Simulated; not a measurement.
# What PBE and HSE06 cost for LaRu2Si2

The system is a crystal of composition LaRu2Si2. A relaxation at fixed volume at the HSE06 level (5 atoms, 8×8×8 k mesh) needed 18 min, on 4 threads of an Arm Neoverse V1.

Starting cell: 5 atoms, space group I4/mmm, edges of 6.084 Å, angles of 140.7°, 140.7° and 56.7°, 17.89 Å³ per atom. Relaxations of cell and atoms, run with an electronic-structure code. Settings: an 8×8×8 k mesh; no spin polarisation.
- PBE (plane waves to 420 eV with PAW): 9.3 s on 8 threads of an Arm Neoverse V2; relaxed volume 17.96 Å³/atom, no gap
- PBEsol (plane waves to 420 eV with PAW): 8.8 s on 8 threads of an Arm Neoverse V2; relaxed volume 17.37 Å³/atom, no gap
- r²SCAN (plane waves to 500 eV with PAW): 22 s on 8 threads of an AMD EPYC 7R43 (Zen 3); relaxed volume 17.87 Å³/atom, no gap

No ratio to PBE is drawn for r²SCAN, since the runs differ in hardware and settings.

Starting cell: 5 atoms, space group I4/mmm, edges of 5.770 Å, angles of 137.3°, 137.3° and 62°, 17.45 Å³ per atom. Relaxation at fixed volume, computed with an electronic-structure code. Settings: plane waves to 420 eV with PAW; an 8×8×8 k mesh; no spin polarisation. HSE06 took 18 min on 4 threads of an Arm Neoverse V1. Result: no gap.

The HSE06 run was launched with `dft run input.yaml --threads 4 --pin off --max-ram 8192MiB --backend cpu --events-out ev --progress --plain --runs-dir out`.

Each time is the wall time of a single run on a host shared with other jobs, which makes it rough. The times of the program are those of a development build of December 2026. The results hold for the settings shown, and need not be converged.
